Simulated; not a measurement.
Timings for CuGeSiH5: HF and r²SCAN

CuGeSiH5 has 8 atoms, and is taken here as neutral and with spin multiplicity 1. A run at the r²SCAN-D4/def2-SVP level (106 basis functions) finished in 2.9 s, on 2 threads of an Arm Neoverse V1. Every run below took under ten seconds.

Neighbour distances include: Ge–Si 2.32 Å, Cu–Si 2.34 Å, Ge–H 1.59 Å, Cu–H 1.51 Å. Single points, run with an electronic-structure code. Each one ran with 2 threads of an Arm Neoverse V1.

Method     Basis                     Energy (hartree)  Wall time  Notes
r²SCAN-D4  def2-SVP (106 functions)  −4009.26285       2.9 s      no search from other starts
HF         STO-3G (50 functions)     −3960.43699       2.2 s

No ratio is drawn from the two times, since the runs differ in settings.

The r²SCAN-D4/def2-SVP run was launched with:
    dft run input.yaml --threads 2 --pin off --max-ram 4350MiB --events-out events.jsonl --progress --plain --runs-dir runs

Times are wall-clock times, each measured once on a shared host, where other jobs can slow it. The times of the program are those of a development build of December 2026. Unless noted, its times include a search for a lower state from other starts. The results hold for the settings shown, and need not be converged.
